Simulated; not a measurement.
# How long does r²SCAN take for MgB3H3O?

MgB3H3O has 8 atoms, and is taken here as neutral and with spin multiplicity 1. A run at the r²SCAN-D4/def2-SVP level (89 basis functions) finished in 3.3 s, on 1 thread of an Arm Neoverse V1. Every run below took under ten seconds.

Neighbour distances include: Mg–O 2.06 Å, Mg–B 2.06 to 2.54 Å, B–O 1.43 Å, B–B 1.56 to 1.89 Å. Single points, computed with an electronic-structure code. Each one ran with 1 thread of an Arm Neoverse V1.

| Method | Basis | Energy (hartree) | Wall time | Notes |
| --- | --- | --- | --- | --- |
| r²SCAN-D4 | def2-SVP (89 functions) | −351.29383 | 3.3 s | no search from other starts |
| HF | STO-3G (32 functions) | −345.77235 | 0.20 s |  |

No ratio is drawn from the two times, since the runs differ in settings.

The r²SCAN-D4/def2-SVP run was launched with `dft run input.yaml --threads 1 --pin off --max-ram 2610MiB --events-out events.jsonl --progress --plain --runs-dir runs`.

Times are wall-clock times, each measured once on a shared host, where other jobs can slow it. The program was a development build of December 2026, and later builds may differ in speed. Unless noted, its times include a search for a lower state from other starts. The results hold for the settings shown, and need not be converged.
